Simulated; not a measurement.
CrOCl at 2 levels of theory: results, times and hardware

The system is a crystal of composition CrOCl. A run at the r²SCAN level (6 atoms, 12×12×4 k mesh) took 2.6 min, on 1 thread of an Arm Neoverse V1.

Cell: 6 atoms, space group P6_3mc, edges of 3.143, 3.143 and 12.355 Å, angles of 90°, 90° and 120°, 17.61 Å³ per atom. Single points with forces, stress and populations, run with an electronic-structure code. Settings: a 12×12×4 k mesh; spin-polarised. Each one ran with 1 thread of an Arm Neoverse V1.

Method  Basis        Gap (eV)  Pressure (GPa)  Largest force (eV/Å)  Net moment (μB)  Wall time  Notes
PBE     PAW, 420 eV  0.64      0.0             0.001                 6.00             4.7 min    also bands on a path, DOS, Bader charges and fields on a grid
r²SCAN  PAW, 500 eV  1.37      −1.5            0.214                 6.00             2.6 min

No cost ratio is given, since the runs differ in settings.

The r²SCAN run was launched with:
    dft run input.yaml --threads 1 --pin off --max-ram 2560MiB --backend cpu --events-out ev --progress --plain --runs-dir out

Times are wall-clock times, each measured once on a shared host, where other jobs can slow it. The program was a development build of December 2026, and later builds may differ in speed. With spin, its times can include a search for a lower state. Gaps are read on the k mesh, which can miss the band edges. Some runs may not have reached the lowest state. The results hold for the settings shown, and need not be converged.
